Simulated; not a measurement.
# Timings for Ta3Ru4Sb: PBEsol and r²SCAN

The system is a crystal of composition Ta3Ru4Sb. A relaxation of cell and atoms at the r²SCAN level (16 atoms, 6×6×6 k mesh) took 9.2 min, on 2 threads of an Arm Neoverse V2. Every run below took under ten minutes.

Starting cell: 16 atoms, space group P4/mmm, edges of 6.357 Å, angles of 90°, 16.05 Å³ per atom. Relaxation of cell and atoms, computed with an electronic-structure code. Settings: plane waves to 500 eV with PAW; a 6×6×6 k mesh; no spin polarisation. r²SCAN took 9.2 min on 2 threads of an Arm Neoverse V2. Result: relaxed volume 15.91 Å³/atom, no gap.

Starting cell: 16 atoms, space group P4/mmm, edges of 6.326 Å, angles of 90°, 15.82 Å³ per atom. Relaxation of cell and atoms, run with an electronic-structure code. Settings: plane waves to 420 eV with PAW; a 6×6×6 k mesh; no spin polarisation. PBEsol took 7.1 min on 2 threads of an Arm Neoverse V2. Result: relaxed volume 15.67 Å³/atom, no gap.

The r²SCAN run was launched with `dft run input.yaml --threads 2 --pin off --max-ram 5120MiB --backend cpu --events-out ev --progress --plain --runs-dir out`.

Times are wall-clock times, each measured once on a host shared with other jobs, which makes it rough. The times of the program are those of a development build of December 2026. The results hold for the settings shown, and need not be converged.
